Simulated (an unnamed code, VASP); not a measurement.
# What PBEsol and HSE06 cost for Li32F33

The system is a supercell of composition Li32F33 with a charge of +1 per cell. A run at the HSE06 level (65 atoms, 1×1×1 shifted k mesh) needed 38 min in VASP, on one NVIDIA H100 GPU and 1 MPI rank on an AMD EPYC 7R13 (Zen 3).

Cell: 65 atoms, edges of 8.015 Å, angles of 90°, 7.92 Å³ per atom. Single points with forces and stress, run with VASP 6.6.1. Settings: plane waves to 520 eV with PAW (F, Li_sv); a 1×1×1 shifted k mesh; no spin polarisation; symmetry off.
- PBEsol: 11 min with 1 MPI rank on an Intel Xeon Platinum 8559C (Emerald Rapids); largest force 0.107 eV/Å
- r²SCAN: 33 min with 1 MPI rank on an Intel Xeon Platinum 8559C (Emerald Rapids); largest force 0.196 eV/Å
- HSE06 (PRECFOCK = Fast; also fields on a grid): 38 min on one NVIDIA H100 GPU and 1 MPI rank on an AMD EPYC 7R13 (Zen 3); largest force 1.428 eV/Å

No ratio to PBEsol is drawn for r²SCAN or HSE06, since the runs differ in hardware or settings. The times of r²SCAN and HSE06 include a first step with PBE, which took 7.9 min and 1.9 min.

The cell is the same as above. Single points with forces, populations and analysis of states, computed with the unnamed code. Settings: a 1×1×1 shifted k mesh; no spin polarisation; symmetry off. Hardware for each run: one NVIDIA H100 GPU and 2 threads of an AMD EPYC 7R13 (Zen 3).
- r²SCAN (plane waves to 500 eV with PAW): gap 1.19 eV, largest force 0.311 eV/Å
- HSE06 (plane waves to 420 eV with PAW; also fields on a grid): gap 2.52 eV, largest force 1.531 eV/Å

Starting cell: 65 atoms, edges of 8.015 Å, angles of 90°, 7.92 Å³ per atom. Its atoms' positions may differ from those above. Relaxation of the atoms, computed with the unnamed code. Further output: populations and analysis of states. Settings: plane waves to 420 eV with PAW; a 1×1×1 shifted k mesh; no spin polarisation; symmetry off. HSE06 result: gap 3.31 eV.

Each step of the HSE06 (VASP) run was launched with `mpirun -np 1 vasp_std > vasp.out`.

Each time is the wall time of a single run on a host shared with other jobs, which makes it rough. Other jobs may have used the GPU too. Gaps lie between the cell's highest filled and lowest empty level on the k mesh. The 1×1×1 mesh is coarse, and a denser one would cost more. Results belong to these settings; their convergence is not shown here.
